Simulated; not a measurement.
CHSi2 at 12 levels of theory: results, times and hardware

CHSi2 has 4 atoms, and is taken here with a charge of +1 and with spin multiplicity 3, which need not be its ground state. A run at the CCSDT(Q)/cc-pVDZ level (55 basis functions) took 2.5 min, on 1 thread of an Intel Xeon at 2.5 GHz. Every run below took under five minutes.

Neighbour distances: Si–Si 2.43 Å, Si–C 1.77 Å, C–H 1.09 Å. Single points, run with an electronic-structure code. Each one ran with 1 thread of an Intel Xeon at 2.5 GHz.

Method            Basis                    Energy (hartree)  Correlation energy (hartree)  Wall time  Notes
PBE               cc-pVDZ (55 functions)   −616.92641        –                             6.5 s      unrestricted
r²SCAN            cc-pVDZ (55 functions)   −617.18763        –                             15 s       unrestricted
HF                cc-pVDZ (55 functions)   −615.91714        –                             12 s       unrestricted
B3LYP             cc-pVDZ (55 functions)   −617.30047        –                             4.8 s      unrestricted
PBE0              cc-pVDZ (55 functions)   −616.97410        –                             4.9 s      unrestricted
ωB97M-V           cc-pVDZ (55 functions)   −617.21590        –                             11 s       unrestricted
B2PLYP            cc-pVDZ (55 functions)   −616.97801        –                             15 s       11 frozen orbitals; unrestricted
MP2               def2-SVP (55 functions)  −615.93773        −0.24241                      11 s       11 frozen orbitals; unrestricted
RPA@PBE           cc-pVDZ (55 functions)   −616.36186        −0.47089                      9.0 s      11 frozen orbitals; unrestricted
SC-NEVPT2(10,10)  cc-pVDZ (55 functions)   −616.18735        –                             86 s       frozen core; restricted open-shell
CCSD(T)           cc-pVDZ (55 functions)   −616.23063        −0.32304                      41 s       11 frozen orbitals; restricted open-shell
CCSDT(Q)          cc-pVDZ (55 functions)   −616.23395        −0.32635                      2.5 min    11 frozen orbitals; restricted open-shell

No ratio to PBE/cc-pVDZ is drawn for the higher levels, because of different settings or searches for a lower state. ⟨S²⟩ of the unrestricted determinant reaches 2.17, against 2.00 for a pure spin state. CCSDT(Q)/cc-pVDZ lies 3.32 millihartree below CCSD(T)/cc-pVDZ.

The CCSDT(Q)/cc-pVDZ run was launched with:
    dft run in.yaml --threads 1 --pin off --events-out ev --progress --plain --max-ram 2393MiB

Times are wall-clock times, each measured once on a host shared with other jobs, which makes it rough. The program was a development build of December 2026, and later builds may differ in speed. Unless noted, its times include a search for a lower state from other starts. The results hold for the settings shown, and need not be converged.
